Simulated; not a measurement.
# What PBEsol and r²SCAN cost for Pb8SeS7

The system is a periodic cell of composition Pb8SeS7. A run at the r²SCAN level (64 atoms, 1×1×1 shifted k mesh) took 16 s, on one NVIDIA H100 GPU and 4 threads of an AMD EPYC 7R13 (Zen 3). Every run below took under a minute.

Cell: 64 atoms, edges of 11.849 Å, angles of 90°, 25.99 Å³ per atom. Single point with forces, populations and analysis of states, run with an electronic-structure code. Settings: plane waves to 500 eV with PAW; a 1×1×1 shifted k mesh; no spin polarisation; symmetry off. r²SCAN took 16 s on one NVIDIA H100 GPU and 4 threads of an AMD EPYC 7R13 (Zen 3). Result: gap 1.74 eV, largest force 0.028 eV/Å.

Starting cell: 64 atoms, space group P1, edges of 11.848 Å, angles of 90°, 25.99 Å³ per atom. Relaxation of the atoms and part of the cell, run with an electronic-structure code. Further output: populations. Settings: plane waves to 420 eV with PAW; a 1×1×1 shifted k mesh; no spin polarisation; symmetry off. PBEsol took 22 s on one NVIDIA H100 GPU and 4 threads of an AMD EPYC 7R13 (Zen 3). Result: relaxed volume 25.99 Å³/atom, gap 1.48 eV.

The r²SCAN run was launched with `dft run in.yaml --threads 4 --pin off --max-ram 61750MiB --runs-dir r --events-out ev --progress --plain --backend cuda --devices 0, --max-vram 37GiB`.

Times are wall-clock times, each measured once on a shared host, where other jobs can slow it. Other jobs may have used the GPU too. The program was a development build of December 2026, and later builds may differ in speed. Gaps are read on the k mesh, which can miss the band edges. Results belong to these settings; their convergence is not shown here.
